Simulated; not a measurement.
# The cost of calculations on C3H9GeNO2

C3H9GeNO2 (SMILES C[NH][GeH]1[O]CC[O]1) has 16 atoms, and is taken here as neutral and with spin multiplicity 1. A run at the CCSD(T)/def2-SVP level (161 basis functions) took 53 s, on 4 threads of an Arm Neoverse V2.

Neighbour distances include: Ge–O 1.79 to 1.80 Å, Ge–N 1.79 Å, C–O 1.41 Å, C–N 1.44 Å. Single points, computed with an electronic-structure code. Each one ran with 4 threads of an Arm Neoverse V2.

| Method | Basis | Energy (hartree) | Correlation energy (hartree) | Wall time | Notes |
| --- | --- | --- | --- | --- | --- |
| MP2 | def2-TZVPP (360 functions) | −2400.00191 | −1.44418 | 9.3 s | 15 frozen orbitals |
| CCSD(T) | def2-SVP (161 functions) | −2399.17129 | −1.26411 | 53 s | 15 frozen orbitals |

No ratio is drawn from the two times, since the runs differ in settings.

Another geometry was used too. Neighbour distances include: Ge–O 1.78 to 1.80 Å, Ge–N 1.81 Å, C–O 1.41 Å, C–N 1.46 Å. Single point, computed with an electronic-structure code. Settings: def2-SVP (161 functions); no search from other starts. r²SCAN-D4 took 2.0 s on 4 threads of an Arm Neoverse V2. Result: energy −2401.27806 hartree.

The CCSD(T)/def2-SVP run was launched with `dft run input.yaml --threads 4 --pin off --max-ram 7830MiB --events-out events.jsonl --progress --plain --runs-dir runs`.

Times are wall-clock times, each measured once on a shared host, where other jobs can slow it. The program was a development build of December 2026, and later builds may differ in speed. Unless noted, its times include a search for a lower state from other starts. The results hold for the settings shown, and need not be converged.
